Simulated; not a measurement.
The cost of calculations on CH5AlFO

CH5AlFO (SMILES C[OH+][AlH][F]) has 9 atoms, and is taken here with a charge of +1 and with spin multiplicity 1. A run at the CCSD(T)/def2-TZVP level (160 basis functions) finished in 26 s, on 2 threads of an AMD EPYC 7R43 (Zen 3).

Neighbour distances include: Al–F 1.62 Å, Al–O 1.80 Å, C–O 1.47 Å, Al–H 1.49 Å. Single points, computed with an electronic-structure code. Hardware for each run: 2 threads of an AMD EPYC 7R43 (Zen 3).

Method     Basis                    Energy (hartree)  HOMO–LUMO gap (eV)  Wall time  Notes
r²SCAN-D4  def2-SVP (85 functions)  −458.05122        8.21                1.3 s      no search from other starts
HF         STO-3G (29 functions)    −451.15363        –                   0.16 s

No cost ratio is given, since the runs differ in settings.

Another geometry was used too. Neighbour distances include: Al–F 1.65 Å, Al–O 1.86 Å, C–O 1.49 Å, Al–H 1.56 Å. Single point, run with an electronic-structure code. Settings: def2-TZVP (160 functions). CCSD(T) (8 frozen orbitals) took 26 s on 2 threads of an AMD EPYC 7R43 (Zen 3). Result: energy −457.72687 hartree, correlation energy −0.77270 hartree.

The CCSD(T)/def2-TZVP run was launched with:
    dft run input.yaml --threads 2 --pin off --max-ram 4350MiB --events-out events.jsonl --progress --plain --runs-dir runs

Each time is the wall time of a single run on a host shared with other jobs, which makes it rough. The program was a development build of December 2026, and later builds may differ in speed. Unless noted, its times include a search for a lower state from other starts. Results belong to these settings; their convergence is not shown here.
